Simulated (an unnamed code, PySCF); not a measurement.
# The cost of calculations on C9H6O2

C9H6O2 (SMILES O=c1ccc2ccccc2o1) has 17 atoms, and is taken here as neutral and with spin multiplicity 1. An NMR calculation at the B3LYP/pcSseg-2 level (480 basis functions) needed 1.8 min in PySCF, on 2 threads of an Intel Xeon Platinum 8488C (Sapphire Rapids).

Neighbour distances: C–O 1.20 to 1.38 Å, C–C 1.35 to 1.46 Å, C–H 1.09 Å. NMR calculations, computed with PySCF 2.14.0 (with in-house routines). Settings: density fitting. Hardware for each run: 2 threads of an Intel Xeon Platinum 8488C (Sapphire Rapids).
- B3LYP (pcSseg-2, 480 functions): 1.8 min; mean C shielding 37.2 ppm, mean H shielding 24.09 ppm, HOMO–LUMO gap 4.60 eV
- PBE0 (pcSseg-1, 217 functions; also field gradients, a triplet excitation and fields on a grid): 37 s; mean C shielding 47.2 ppm, mean H shielding 23.97 ppm, HOMO–LUMO gap 5.00 eV

No cost ratio is given, since the runs differ in settings.

Neighbour distances at the start: C–O 1.23 to 1.41 Å, C–C 1.34 to 1.47 Å, C–H 1.08 to 1.09 Å. Geometry optimisation, computed with the unnamed code. Settings: def2-SVP (184 functions), PBE-D3(BJ). Result: energy −496.10403 hartree, dipole 4.40 D.

Times are wall-clock times, each measured once on a shared host, where other jobs can slow it. The results hold for the settings shown, and need not be converged.
